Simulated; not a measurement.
# C2HGeTe at 3 levels of theory: results, times and hardware

C2HGeTe (SMILES C#C[Te]#[Ge]) has 5 atoms, and is taken here as neutral and with spin multiplicity 2. A run at the CCSD(T)/def2-SVP level (91 basis functions) took 14 s, on 2 threads of an Intel Xeon 6975P-C (Granite Rapids). Every run below took under a minute.

Neighbour distances: Ge–Te 2.56 Å, C–Te 2.06 Å, C–C 1.22 Å, C–H 1.07 Å. Single points, run with an electronic-structure code. Settings: unrestricted; core potential. Each one ran with 2 threads of an Intel Xeon 6975P-C (Granite Rapids).

| Method | Basis | Energy (hartree) | Correlation energy (hartree) | Wall time | Notes |
| --- | --- | --- | --- | --- | --- |
| MP2 | def2-TZVPP (174 functions) | −2419.60669 | −0.96285 | 12 s | 15 frozen orbitals |
| CCSD(T) | def2-SVP (91 functions) | −2418.87653 | −0.59790 | 14 s | 15 frozen orbitals |

No ratio is drawn from the two times, since the runs differ in settings.

Another geometry was used too. Neighbour distances: Ge–Te 2.48 Å, C–Te 2.06 Å, C–C 1.20 Å, C–H 1.05 Å. Single point, computed with an electronic-structure code. Settings: def2-SVP (91 functions); unrestricted; no search from other starts; core potential. r²SCAN-D4 took 1.7 s on 2 threads of an Intel Xeon 6975P-C (Granite Rapids). Result: energy −2421.47179 hartree.

The CCSD(T)/def2-SVP run was launched with `dft run input.yaml --threads 2 --pin off --max-ram 4350MiB --events-out events.jsonl --progress --plain --runs-dir runs`.

Times are wall-clock times, each measured once on a host shared with other jobs, which makes it rough. The times of the program are those of a development build of December 2026. Unless noted, its times include a search for a lower state from other starts. The results hold for the settings shown, and need not be converged.
